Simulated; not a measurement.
# Timings for Ga2O: PBE and r²SCAN

The system is a crystal of composition Ga2O. A run at the r²SCAN level (3 atoms, 12×12×12 k mesh) took 14 s, on 1 thread of an AMD EPYC 9R45 (Zen 5). Every run below took under a minute.

Starting cell: 3 atoms, space group R-3m, edges of 5.359 Å, angles of 42.8°, 21.43 Å³ per atom. Relaxation of cell and atoms, run with an electronic-structure code. Settings: plane waves to 420 eV with PAW; a 12×12×12 k mesh; no spin polarisation. PBE took 50 s on 1 thread of an AMD EPYC 9R45 (Zen 5). Result: relaxed volume 22.32 Å³/atom, no gap.

Another cell: 3 atoms, space group R-3m, edges of 5.318 Å, angles of 44.4°, 22.32 Å³ per atom. Single point with forces and stress, run with an electronic-structure code. Settings: plane waves to 500 eV with PAW; a 12×12×12 k mesh; no spin polarisation. r²SCAN took 14 s on 1 thread of an AMD EPYC 9R45 (Zen 5). Result: no gap, pressure −3.1 GPa, largest force 0.333 eV/Å.

The r²SCAN run was launched with `dft run input.yaml --threads 1 --pin off --max-ram 2560MiB --backend cpu --events-out ev --progress --plain --runs-dir out`.

Times are wall-clock times, each measured once on a host shared with other jobs, which makes it rough. The times of the program are those of a development build of December 2026. Results belong to these settings; their convergence is not shown here.
